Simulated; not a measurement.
# The cost of calculations on C2H7FN2

C2H7FN2 (SMILES CC(N)(N)F) has 12 atoms, and is taken here as neutral and with spin multiplicity 1. A run at the CCSD(T)/def2-TZVPP level (253 basis functions) finished in 3.2 min, on 4 threads of an Arm Neoverse V1. Every run below took under five minutes.

Neighbour distances include: C–F 1.41 Å, C–N 1.41 to 1.43 Å, C–C 1.52 Å, N–H 1.01 Å. Single points, computed with an electronic-structure code. Each one ran with 4 threads of an Arm Neoverse V1.

| Method | Basis | Energy (hartree) | Correlation energy (hartree) | HOMO–LUMO gap (eV) | Dipole (D) | Wall time | Notes |
| --- | --- | --- | --- | --- | --- | --- | --- |
| BLYP-D4 | def2-TZVPP (253 functions) | −289.83625 | – | 5.88 | – | 1.9 s |  |
| revPBE-D4 | def2-TZVPP (253 functions) | −289.84217 | – | 6.03 | – | 2.1 s |  |
| B97M-V | def2-TZVPP (253 functions) | −289.85800 | – | 6.68 | – | 9.0 s |  |
| r²SCAN-D4 | def2-TZVPP (253 functions) | −289.76309 | – | 7.13 | 1.72 | 4.7 s | also forces |
| HSE06-D4 | def2-TZVPP (253 functions) | −289.58528 | – | 7.60 | – | 2.8 s |  |
| PBE0-D4 | def2-TZVPP (253 functions) | −289.60037 | – | 8.37 | – | 2.5 s |  |
| r²SCAN0-D4 | def2-TZVPP (253 functions) | −289.72870 | – | 9.12 | – | 4.7 s |  |
| B2PLYP | def2-TZVPP (253 functions) | −289.69652 | – | – | – | 5.0 s | 5 frozen orbitals |
| MP2 | def2-QZVPP (495 functions) | −289.39887 | −1.10179 | – | – | 24 s | 5 frozen orbitals |
| RPA@PBE | def2-TZVPP (253 functions) | −289.85158 | −1.62143 | – | – | 5.5 s | 5 frozen orbitals |
| CCSD(T) | def2-TZVPP (253 functions) | −289.37897 | −1.09525 | – | – | 3.2 min | 5 frozen orbitals |

With matching settings and hardware, B2PLYP/def2-TZVPP took about 2.6 times as long as BLYP-D4/def2-TZVPP, RPA@PBE/def2-TZVPP about 2.9 times and CCSD(T)/def2-TZVPP about 100 times. No ratio to BLYP-D4/def2-TZVPP is drawn for r²SCAN-D4/def2-TZVPP or MP2/def2-QZVPP, since the runs differ in settings.

The CCSD(T)/def2-TZVPP run was launched with `dft run in.yaml --threads 4 --pin off --events-out ev --progress --plain --max-ram 10444MiB`.

Each time is the wall time of a single run on a host shared with other jobs, which makes it rough. The program was a development build of December 2026, and later builds may differ in speed. Unless noted, its times include a search for a lower state from other starts. The results hold for the settings shown, and need not be converged.
